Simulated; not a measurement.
# The cost of calculations on C2H9BNP

C2H9BNP (SMILES CNB(C)P) has 14 atoms, and is taken here as neutral and with spin multiplicity 1. A run at the CCSD(T)/def2-SVP level (119 basis functions) finished in 5.1 s, on 2 threads of an Intel Xeon 6975P-C (Granite Rapids).

Neighbour distances include: B–P 1.96 Å, C–N 1.45 Å, B–N 1.40 Å, B–C 1.59 Å. Single points, run with an electronic-structure code. Each run used 2 threads of an Intel Xeon 6975P-C (Granite Rapids).

| Method | Basis | Energy (hartree) | Correlation energy (hartree) | HOMO–LUMO gap (eV) | Dipole (D) | Wall time | Notes |
| --- | --- | --- | --- | --- | --- | --- | --- |
| PBE0 | def2-SVPD (176 functions) | −502.09348 | – | 6.99 | 2.34 | 3.3 s | also forces |
| MP2 | def2-TZVPP (292 functions) | −501.79202 | −0.82680 | – | – | 5.1 s | 9 frozen orbitals |
| CCSD(T) | def2-SVP (119 functions) | −501.43286 | −0.76000 | – | – | 5.1 s | 9 frozen orbitals |

No ratio to PBE0/def2-SVPD is drawn for MP2/def2-TZVPP or CCSD(T)/def2-SVP, since the runs differ in settings.

Another geometry was used too. Neighbour distances include: B–P 1.93 Å, C–N 1.45 Å, B–N 1.38 Å, B–C 1.59 Å. Single point, computed with an electronic-structure code. Settings: def2-SVP (119 functions); no search from other starts. r²SCAN-D4 took 1.1 s on 2 threads of an Intel Xeon 6975P-C (Granite Rapids). Result: energy −502.27713 hartree.

The CCSD(T)/def2-SVP run was launched with `dft run input.yaml --threads 2 --pin off --max-ram 4350MiB --events-out events.jsonl --progress --plain --runs-dir runs`.

Times are wall-clock times, each measured once on a shared host, where other jobs can slow it. The program was a development build of December 2026, and later builds may differ in speed. Unless noted, its times include a search for a lower state from other starts. Results belong to these settings; their convergence is not shown here.
